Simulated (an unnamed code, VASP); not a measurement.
# RbTaTe3: PBEsol and r²SCAN

The system is a crystal of composition RbTaTe3. A relaxation of cell and atoms at the r²SCAN+rVV10 level (10 atoms, 4×4×4 k mesh) finished in 2.9 min in the unnamed code, on 4 threads of an Intel Xeon Platinum 8259CL (Cascade Lake).

Starting cell: 10 atoms, space group R3c, edges of 7.609 Å, angles of 61.6°, 32.26 Å³ per atom. Relaxation of cell and atoms, run with the unnamed code. Further output: fields on a grid. Settings: plane waves to 500 eV with PAW; a 4×4×4 k mesh; no spin polarisation. r²SCAN+rVV10 took 2.9 min on 4 threads of an Intel Xeon Platinum 8259CL (Cascade Lake). Result: relaxed volume 33.23 Å³/atom, gap 0.35 eV.

The cell is the same as at the start above. Single point with forces and stress, computed with VASP 6.6.1. Settings: plane waves to 500 eV with PAW (Rb_sv, Ta_pv, Te); a 4×4×4 k mesh; no spin polarisation; PBEsol. Result: gap 0.18 eV, pressure 0.1 GPa, largest force 0.010 eV/Å.

The r²SCAN+rVV10 run was launched with `dft run input.yaml --threads 4 --pin off --max-ram 4608MiB --backend cpu --events-out ev --progress --plain --runs-dir out`.

Times are wall-clock times, each measured once on a shared host, where other jobs can slow it. The unnamed code was a development build of December 2026, and later builds may differ in speed. Gaps are read on the k mesh, which can miss the band edges. The results hold for the settings shown, and need not be converged.
